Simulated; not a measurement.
# The cost of calculations on Si3NH4F

Si3NH4F (SMILES F[SiH2][Si]#[N+][SiH2-]) has 9 atoms, and is taken here as neutral and with spin multiplicity 1. A run at the r²SCAN-D4/def2-SVP level (102 basis functions) needed 0.96 s, on 2 threads of an Intel Xeon 6975P-C (Granite Rapids). Every run below took under ten seconds.

Neighbour distances: Si–Si 2.29 Å, Si–F 1.64 Å, Si–N 1.61 to 1.71 Å, Si–H 1.46 to 1.48 Å. Single points, run with an electronic-structure code. Each run used 2 threads of an Intel Xeon 6975P-C (Granite Rapids).
- r²SCAN-D4 (def2-SVP, 102 functions; no search from other starts): 0.96 s; energy −1024.91894 hartree, HOMO–LUMO gap 2.21 eV
- HF (STO-3G, 41 functions): 0.12 s; energy −1010.81907 hartree

No cost ratio is given, since the runs differ in settings.

The r²SCAN-D4/def2-SVP run was launched with `dft run input.yaml --threads 2 --pin off --max-ram 4350MiB --events-out events.jsonl --progress --plain --runs-dir runs`.

Each time is the wall time of a single run on a shared host, where other jobs can slow it. The times of the program are those of a development build of December 2026. Unless noted, its times include a search for a lower state from other starts. The results hold for the settings shown, and need not be converged.
